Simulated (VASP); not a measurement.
# The cost of calculations on SmAs

The system is a crystal of composition SmAs. A run at the r²SCAN level (2 atoms, 5×5×6 k mesh) took 13 min in VASP, with 1 MPI rank on an Intel Xeon Platinum 8488C (Sapphire Rapids).

Cell: 2 atoms, space group P4/mmm, edges of 3.849, 3.849 and 3.210 Å, angles of 90°, 23.78 Å³ per atom. Single points with forces, stress and populations, computed with VASP 6.6.1. Settings: plane waves to 520 eV with PAW (As, Sm); spin-polarised.
- PBE (7×7×8 mesh): 1.9 min with 1 MPI rank on an AMD EPYC 9R45 (Zen 5); no gap, pressure 1.2 GPa, net moment 5.77 μB
- SCAN (5×5×6 mesh; also bands on a path): 13 min with 1 MPI rank on an Intel Xeon Platinum 8488C (Sapphire Rapids); no gap, pressure −0.3 GPa, net moment 5.71 μB
- r²SCAN (5×5×6 mesh; also bands on a path): 13 min with 1 MPI rank on an Intel Xeon Platinum 8488C (Sapphire Rapids); no gap, pressure 1.3 GPa, net moment 5.70 μB

No ratio to PBE is drawn for SCAN or r²SCAN, since the runs differ in hardware and settings.

The r²SCAN run was launched with `mpirun -np 1 vasp_std > vasp.out`.

Times are wall-clock times, each measured once on a shared host, where other jobs can slow it. Some runs may not have reached the lowest state. Results belong to these settings; their convergence is not shown here.
